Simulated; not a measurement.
# What PBE0 and CCSD(T) cost for MgPNHF

MgPNHF (SMILES [F][Mg][N]=P) has 5 atoms, and is taken here as neutral and with spin multiplicity 1. A run at the CCSD(T)/def2-TZVPP level (150 basis functions) finished in 89 s, on 1 thread of an Intel Xeon at 2.5 GHz (Skylake/Cascade Lake). Every run below took under five minutes.

Neighbour distances: P–N 1.56 Å, Mg–F 1.76 Å, Mg–N 1.88 Å, P–H 1.48 Å. Single points, computed with an electronic-structure code. Hardware for each run: 1 thread of an Intel Xeon at 2.5 GHz (Skylake/Cascade Lake).

| Method | Basis | Energy (hartree) | Correlation energy (hartree) | HOMO–LUMO gap (eV) | Dipole (D) | Wall time | Notes |
| --- | --- | --- | --- | --- | --- | --- | --- |
| PBE0 | def2-TZVPD (164 functions) | −696.36566 | – | 3.76 | 1.33 | 11 s | also forces |
| CCSD(T) | def2-TZVPP (150 functions) | −695.79416 | −0.84287 | – | – | 89 s | 8 frozen orbitals |

No ratio is drawn from the two times, since the runs differ in settings.

The CCSD(T)/def2-TZVPP run was launched with `dft run input.yaml --threads 1 --pin off --max-ram 2610MiB --events-out events.jsonl --progress --plain --runs-dir runs`.

Times are wall-clock times, each measured once on a host shared with other jobs, which makes it rough. The program was a development build of December 2026, and later builds may differ in speed. Unless noted, its times include a search for a lower state from other starts. Results belong to these settings; their convergence is not shown here.
